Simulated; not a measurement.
# How long does MP2 take for BGeSiH3F?

BGeSiH3F has 7 atoms, and is taken here as neutral and with spin multiplicity 2. A run at the MP2/def2-SVP level (93 basis functions) took 9.9 s, on 1 thread of an Intel Xeon Platinum 8259CL (Cascade Lake). Every run below took under a minute.

Neighbour distances include: Ge–Si 2.80 Å, B–Ge 1.95 Å, Si–F 1.63 Å, B–Si 1.88 Å. Single points, computed with an electronic-structure code. Settings: def2-SVP (93 functions); unrestricted. Each run used 1 thread of an Intel Xeon Platinum 8259CL (Cascade Lake).

| Method | Energy (hartree) | Correlation energy (hartree) | Wall time | Notes |
| --- | --- | --- | --- | --- |
| PBE | −2491.90096 | – | 4.8 s |  |
| HF | −2489.66251 | – | 12 s |  |
| B3LYP | −2492.56652 | – | 7.5 s |  |
| ωB97M-V | −2492.31556 | – | 26 s |  |
| MP2 | −2490.24040 | −0.57789 | 9.9 s | 16 frozen orbitals |

No ratio to PBE is drawn for B3LYP, ωB97M-V or MP2, because of searches for a lower state.

The MP2 run was launched with `dft run input.yaml --threads 1 --pin off --max-ram 3480MiB --events-out events.jsonl --progress --plain --runs-dir runs`.

Times are wall-clock times, each measured once on a shared host, where other jobs can slow it. The program was a development build of December 2026, and later builds may differ in speed. Unless noted, its times include a search for a lower state from other starts. The results hold for the settings shown, and need not be converged.
